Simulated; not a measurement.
# Timings for LaTi35O72: PBE and r²SCAN

The system is a supercell of composition LaTi35O72. A run at the r²SCAN level (108 atoms, 1×1×1 k mesh) finished in 7.2 s, on one NVIDIA H100 GPU and 4 threads of an AMD EPYC 7R13 (Zen 3). Every run below took under ten seconds.

Cell: 108 atoms, edges of 11.396, 11.396 and 11.091 Å, angles of 110°, 110° and 90°, 11.67 Å³ per atom. Single points with forces, computed with an electronic-structure code. Settings: a 1×1×1 k mesh; spin-polarised; total moment held. Each one ran with one NVIDIA H100 GPU and 4 threads of an AMD EPYC 7R13 (Zen 3).
- PBE (plane waves to 420 eV with PAW (an earlier set); started from an earlier run): 5.9 s; gap 0.75 eV, largest force 0.022 eV/Å, net moment 1.00 μB
- r²SCAN (plane waves to 500 eV with PAW (an earlier set)): 7.2 s; gap 1.32 eV, largest force 0.413 eV/Å, net moment 1.00 μB

No cost ratio is given, since the runs differ in settings.

Times are wall-clock times, each measured once on a host shared with other jobs, which makes it rough. Other jobs may have used the GPU too. The times of the program are those of a development build of December 2026. With spin, its times can include a search for a lower state. Gaps lie between the cell's highest filled and lowest empty level on the k mesh. Some runs may not have reached the lowest state. The results hold for the settings shown, and need not be converged.
